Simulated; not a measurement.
C2H6BClSi at 11 levels of theory: results, times and hardware

C2H6BClSi (SMILES CB1[SiH2]C1Cl) has 11 atoms, and is taken here as neutral and with spin multiplicity 1. A run at the CCSD(T)/def2-TZVPP level (261 basis functions) needed 2.8 min, on 4 threads of an Arm Neoverse V1.

Neighbour distances include: C–Cl 1.76 Å, Si–C 2.01 Å, B–Si 1.94 Å, B–C 1.49 to 1.55 Å. Single points, run with an electronic-structure code. Hardware for each run: 4 threads of an Arm Neoverse V1.

Method     Basis                       Energy (hartree)  Correlation energy (hartree)  HOMO–LUMO gap (eV)  Dipole (D)  Wall time  Notes
LDA        def2-TZVPP (261 functions)  −850.68738        –                             3.28                –           1.6 s
revPBE-D4  def2-TZVPP (261 functions)  −854.22428        –                             3.36                –           2.6 s
B97M-V     def2-TZVPP (261 functions)  −854.19375        –                             3.81                –           11 s
r²SCAN-D4  def2-TZVPP (261 functions)  −854.24737        –                             3.73                1.79        6.5 s      also forces
BHLYP-D4   def2-TZVPP (261 functions)  −854.31001        –                             7.18                –           4.1 s
HSE06-D4   def2-TZVPP (261 functions)  −853.94792        –                             4.48                –           4.2 s
PBE0-D4    def2-TZVPP (261 functions)  −853.96947        –                             5.25                –           3.6 s
PBE-QIDH   def2-TZVPP (261 functions)  −853.77183        –                             –                   –           7.0 s      13 frozen orbitals
MP2        def2-QZVPP (491 functions)  −853.16975        −0.80956                      –                   –           29 s       13 frozen orbitals
RPA@PBE    def2-TZVPP (261 functions)  −853.57173        −1.29573                      –                   –           6.5 s      13 frozen orbitals
CCSD(T)    def2-TZVPP (261 functions)  −853.18130        −0.84725                      –                   –           2.8 min    13 frozen orbitals

On like hardware and at like settings, PBE-QIDH/def2-TZVPP took about 4.2 times as long as LDA/def2-TZVPP, RPA@PBE/def2-TZVPP about 3.9 times and CCSD(T)/def2-TZVPP about 100 times. No ratio to LDA/def2-TZVPP is drawn for r²SCAN-D4/def2-TZVPP or MP2/def2-QZVPP, since the runs differ in settings.

The CCSD(T)/def2-TZVPP run was launched with:
    dft run in.yaml --threads 4 --pin off --events-out ev --progress --plain --max-ram 10444MiB

Times are wall-clock times, each measured once on a shared host, where other jobs can slow it. The program was a development build of December 2026, and later builds may differ in speed. Unless noted, its times include a search for a lower state from other starts. The results hold for the settings shown, and need not be converged.
